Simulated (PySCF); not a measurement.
How long does PBE0 take for C5H7OS?

C5H7OS (SMILES C[c+]1cc1S(C)=O) has 14 atoms, and is taken here with a charge of +1 and with spin multiplicity 1. A TDDFT calculation at the PBE0/def2-SVPD level (206 basis functions) finished in 35 s in PySCF, on 1 thread of an Arm Neoverse V1. Every run below took under a minute.

Neighbour distances: S–O 1.44 Å, C–S 1.82 to 1.84 Å, C–C 1.38 to 1.43 Å, C–H 1.07 to 1.09 Å. TDDFT calculations with polarisability, run with PySCF 2.14.0 (with in-house routines). Settings: density fitting. Each one ran with 1 thread of an Arm Neoverse V1.

Method     Basis                      Lowest singlet excitation (eV)  HOMO–LUMO gap (eV)  Wall time  Notes
BHandHLYP  6-31++G** (172 functions)  4.77                            7.54                26 s       6 singlets and 5 triplets; continuum solvent, chloroform
PBE0       def2-SVPD (206 functions)  3.71                            4.76                35 s       6 singlets and 2 triplets; also fields on a grid

No cost ratio is given, since the runs differ in settings.

Each time is the wall time of a single run on a shared host, where other jobs can slow it. The results hold for the settings shown, and need not be converged.
